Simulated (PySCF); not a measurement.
DyOF at 2 levels of theory: results, times and hardware

DyOF has 3 atoms, and is taken here with a charge of −1 and with spin multiplicity 1. A run at the B3LYP level (59 basis functions) finished in 1.3 s in PySCF, on 2 threads of an Arm Neoverse V2, building on an earlier run. Every run below took under ten seconds.

Neighbour distances: Dy–F 2.20 Å, Dy–O 2.04 Å. Single points with forces, computed with PySCF 2.14.0. Settings: Dy lcecp-0-SVP with ECP56, O def2-SVP, F def2-SVP (59 functions); density fitting; 10 f electrons in the core, outside the multiplicity; started from an earlier run. Each run used 2 threads of an Arm Neoverse V2.

Method  Energy (hartree)  HOMO–LUMO gap (eV)  Wall time
TPSS    −205.93190        0.68                2.2 s
B3LYP   −205.92212        1.65                1.3 s

No cost ratio is given, because of a start from an earlier run. The highest filled level lies above zero in at least one run, where the extra charge is then held only by the finite basis.

The B3LYP run was launched with:
    OMP_NUM_THREADS=2 python run.py

Times are wall-clock times, each measured once on a shared host, where other jobs can slow it. Results belong to these settings; their convergence is not shown here.
